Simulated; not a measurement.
# What PBE and PBE0 cost for CdB9

CdB9 has 10 atoms, and is taken here with a charge of −1 and with spin multiplicity 1. A run at the PBE0-D4/def2-TZVP level (319 basis functions) finished in 14 s, on 6 threads of an AMD EPYC. Every run below took under a minute.

Neighbour distances: Cd–B 2.31 Å, B–B 1.57 to 1.95 Å. Single points, computed with an electronic-structure code. Settings: def2-TZVP (319 functions); no search from other starts; core potential. Each run used 6 threads of an AMD EPYC.

| Method | Energy (hartree) | HOMO–LUMO gap (eV) | Wall time | Notes |
| --- | --- | --- | --- | --- |
| PBE-D4 | −390.99930 | 0.48 | 6.0 s | started from an earlier run |
| B97M-V | −391.45431 | 0.69 | 18 s | started from an earlier run |
| PBE0-D4 | −391.00801 | 1.63 | 14 s |  |

No ratio to PBE-D4 is drawn for B97M-V or PBE0-D4, because of different settings or a start from an earlier run. The highest filled level lies above zero in at least one run, where the extra charge is then held only by the finite basis.

The PBE0-D4 run was launched with `dft run in.yaml --threads 6 --pin off --events-out ev --progress --plain --max-ram 7833MiB`.

Each time is the wall time of a single run on a host shared with other jobs, which makes it rough. The times of the program are those of a development build of December 2026. Results belong to these settings; their convergence is not shown here.
